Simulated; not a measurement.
# What PBE and CCSDT(Q) cost for CGeN

CGeN has 3 atoms, and is taken here with a charge of +1 and with spin multiplicity 3, which need not be its ground state. A run at the CCSDT(Q)/cc-pVDZ level (55 basis functions) finished in 57 s, on 1 thread of an Arm Neoverse V1.

Neighbour distances: Ge–N 1.86 Å, C–N 1.18 Å. Single points, run with an electronic-structure code.

| Method | Basis | Energy (hartree) | Correlation energy (hartree) | Wall time | Hardware | Notes |
| --- | --- | --- | --- | --- | --- | --- |
| BLYP | cc-pVDZ (55 functions) | −2169.42680 | – | 6.5 s | 1 thread, Arm Neoverse V1 | unrestricted |
| PBE | cc-pVDZ (55 functions) | −2168.95247 | – | 6.5 s | 1 thread, Arm Neoverse V1 | unrestricted |
| r²SCAN | cc-pVDZ (55 functions) | −2169.30695 | – | 6.5 s | 1 thread, Arm Neoverse V1 | unrestricted |
| HF | cc-pVDZ (55 functions) | −2167.26651 | – | 2.9 s | 1 thread, Arm Neoverse V1 | unrestricted |
| B3LYP | cc-pVDZ (55 functions) | −2169.41436 | – | 4.4 s | 1 thread, Arm Neoverse V1 | unrestricted |
| PBE0 | cc-pVDZ (55 functions) | −2168.99553 | – | 3.5 s | 1 thread, Arm Neoverse V1 | unrestricted |
| ωB97M-V | cc-pVDZ (55 functions) | −2169.22905 | – | 12 s | 1 thread, Arm Neoverse V1 | unrestricted |
| B2PLYP | cc-pVDZ (55 functions) | −2168.87053 | – | 3.6 s | 1 thread, Arm Neoverse V1 | 16 frozen orbitals; unrestricted |
| MP2 | cc-pVDZ (55 functions) | −2167.52900 | −0.26249 | 7.0 s | 1 thread, Arm Neoverse V1 | 16 frozen orbitals; unrestricted; also forces |
| RPA@PBE | cc-pVDZ (55 functions) | −2167.71061 | −0.50630 | 10 s | 1 thread, Arm Neoverse V1 | 16 frozen orbitals; unrestricted |
| CCSD(T) | cc-pVDZ (55 functions) | −2167.58730 | −0.32079 | 19 s | 1 thread, Arm Neoverse V1 | 16 frozen orbitals; unrestricted |
| CCSD(T) | cc-pVTZ (103 functions) | −2167.74662 | −0.41244 | 14 s | 1 × NVIDIA H100 + 2 threads, AMD EPYC 7R13 (Zen 3) | 16 frozen orbitals; restricted open-shell; also forces |
| CCSDT(Q) | cc-pVDZ (55 functions) | −2167.59247 | −0.32595 | 57 s | 1 thread, Arm Neoverse V1 | 16 frozen orbitals; unrestricted |

No ratio to PBE/cc-pVDZ is drawn for the higher levels, because of different hardware or settings or searches for a lower state. ⟨S²⟩ of the unrestricted determinant reaches 2.38, against 2.00 for a pure spin state. CCSDT(Q)/cc-pVDZ lies 5.17 millihartree below CCSD(T)/cc-pVDZ. The T1 diagnostic reaches 0.073, so coupled cluster is less dependable here than usual.

The CCSDT(Q)/cc-pVDZ run was launched with `dft run in.yaml --threads 1 --pin off --events-out ev --progress --plain --max-ram 2393MiB`.

Times are wall-clock times, each measured once on a host shared with other jobs, which makes it rough. Other jobs may have used the GPU too. The program was a development build of December 2026, and later builds may differ in speed. Unless noted, its times include a search for a lower state from other starts. Results belong to these settings; their convergence is not shown here.
